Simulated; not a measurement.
# Timings for GeH4Cl: PBE, CCSD(T) and more

GeH4Cl has 6 atoms, and is taken here as neutral and with spin multiplicity 2. A run at the CCSD(T)/def2-TZVPP level (146 basis functions) took 67 s, on 4 threads of an Arm Neoverse N1. Every run below took under five minutes.

Neighbour distances: Ge–H 1.60 Å, Cl–H 1.31 Å. No bond of normal length joins H, HCl, GeH and H, which come within 0.78 Å. Single points, computed with an electronic-structure code. Settings: unrestricted. Each one ran with 4 threads of an Arm Neoverse N1.

| Method | Basis | Energy (hartree) | Correlation energy (hartree) | Wall time | Notes |
| --- | --- | --- | --- | --- | --- |
| BLYP-D4 | def2-TZVPP (146 functions) | −2539.59002 | – | 1.9 s |  |
| PBE-D4 | def2-TZVPP (146 functions) | −2539.02351 | – | 1.9 s |  |
| B97M-V | def2-TZVPP (146 functions) | −2539.01615 | – | 9.5 s |  |
| r²SCAN-D4 | def2-TZVPP (146 functions) | −2539.48616 | – | 5.0 s |  |
| HF | STO-3G (31 functions) | −2508.46322 | – | 0.20 s |  |
| B3LYP-D4 | def2-TZVPP (146 functions) | −2539.60909 | – | 2.7 s |  |
| PBE0-D4 | def2-TZVPP (146 functions) | −2539.11359 | – | 3.0 s |  |
| ωB97M-V | def2-TZVPP (146 functions) | −2539.37158 | – | 11 s |  |
| PBE-QIDH | def2-TZVPP (146 functions) | −2538.69357 | – | 4.0 s | 14 frozen orbitals |
| MP2 | def2-QZVPP (279 functions) | −2537.92138 | −0.74685 | 13 s | 14 frozen orbitals |
| RPA@PBE | def2-TZVPP (146 functions) | −2537.86704 | −0.78754 | 3.2 s | 14 frozen orbitals |
| CCSD(T) | def2-TZVPP (146 functions) | −2537.63481 | −0.51602 | 67 s | 14 frozen orbitals |

No ratio to PBE-D4/def2-TZVPP is drawn for the higher levels, because of different settings or searches for a lower state.

The CCSD(T)/def2-TZVPP run was launched with `dft run in.yaml --threads 4 --pin off --events-out ev --progress --plain --max-ram 9574MiB`.

Each time is the wall time of a single run on a host shared with other jobs, which makes it rough. The times of the program are those of a development build of December 2026. Unless noted, its times include a search for a lower state from other starts. Results belong to these settings; their convergence is not shown here.
